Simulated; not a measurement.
The cost of calculations on LiAlBH3O2

LiAlBH3O2 has 8 atoms, and is taken here as neutral and with spin multiplicity 1. A run at the r²SCAN-D4/def2-SVP level (84 basis functions) needed 1.7 s, on 2 threads of an Arm Neoverse V1.

Neighbour distances include: Al–O 1.71 to 1.76 Å, Li–Al 2.46 Å, B–O 1.32 Å, Li–O 1.91 Å. Single points, run with an electronic-structure code. Each run used 2 threads of an Arm Neoverse V1.

Method     Basis                    Energy (hartree)  Wall time  Notes
r²SCAN-D4  def2-SVP (84 functions)  −426.81235        1.7 s      no search from other starts
HF         STO-3G (32 functions)    −420.25509        0.15 s

No cost ratio is given, since the runs differ in settings.

The r²SCAN-D4/def2-SVP run was launched with:
    dft run input.yaml --threads 2 --pin off --max-ram 4350MiB --events-out events.jsonl --progress --plain --runs-dir runs

Each time is the wall time of a single run on a shared host, where other jobs can slow it. The times of the program are those of a development build of December 2026. Unless noted, its times include a search for a lower state from other starts. Results belong to these settings; their convergence is not shown here.
